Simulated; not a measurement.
C2H4OSi at 12 levels of theory: results, times and hardware

C2H4OSi (SMILES O=C=C[SiH3]) has 8 atoms, and is taken here as neutral and with spin multiplicity 1. A run at the CCSD(T)/def2-TZVPP level (191 basis functions) took 53 s, on 2 threads of an Arm Neoverse V1. Every run below took under a minute.

Neighbour distances include: Si–C 1.85 Å, C–O 1.16 Å, C–C 1.31 Å, Si–H 1.48 to 1.49 Å. Single points, run with an electronic-structure code. Each one ran with 2 threads of an Arm Neoverse V1.

Method      Basis                        Energy (hartree)  Correlation energy (hartree)  HOMO–LUMO gap (eV)  Dipole (D)  Wall time  Notes
LDA         def2-TZVPP (191 functions)   −440.94752        –                             3.96                –           1.5 s
revPBE-D4   def2-TZVPP (191 functions)   −443.29474        –                             4.07                –           2.5 s
B97M-V      def2-TZVPP (191 functions)   −443.28746        –                             4.70                –           8.0 s
r²SCAN-D4   def2-TZVPP (191 functions)   −443.27173        –                             4.55                1.28        5.5 s      also forces
HF          def2-mTZVPP (109 functions)  −441.89554        –                             –                   –           0.40 s     density fitting
HSE06-D4    def2-TZVPP (191 functions)   −443.06864        –                             5.55                –           4.0 s
PBE0-D4     def2-TZVPP (191 functions)   −443.08335        –                             6.33                –           3.5 s
r²SCANh-D4  def2-TZVPP (191 functions)   −443.25987        –                             5.39                –           6.0 s
B2PLYP      def2-TZVPP (191 functions)   −443.14245        –                             –                   –           6.5 s      8 frozen orbitals
MP2         def2-QZVPP (361 functions)   −442.63422        −0.70589                      –                   –           22 s       8 frozen orbitals
RPA@PBE     def2-TZVPP (191 functions)   −442.94716        −1.08611                      –                   –           5.5 s      8 frozen orbitals
CCSD(T)     def2-TZVPP (191 functions)   −442.62870        −0.71608                      –                   –           53 s       8 frozen orbitals

With matching settings and hardware, B2PLYP/def2-TZVPP took about 4.3 times as long as LDA/def2-TZVPP, RPA@PBE/def2-TZVPP about 3.6 times and CCSD(T)/def2-TZVPP about 35 times. No ratio to LDA/def2-TZVPP is drawn for r²SCAN-D4/def2-TZVPP or MP2/def2-QZVPP, since the runs differ in settings.

The CCSD(T)/def2-TZVPP run was launched with:
    dft run in.yaml --threads 2 --pin off --events-out ev --progress --plain --max-ram 4352MiB

Times are wall-clock times, each measured once on a host shared with other jobs, which makes it rough. The program was a development build of December 2026, and later builds may differ in speed. Unless noted, its times include a search for a lower state from other starts. Results belong to these settings; their convergence is not shown here.
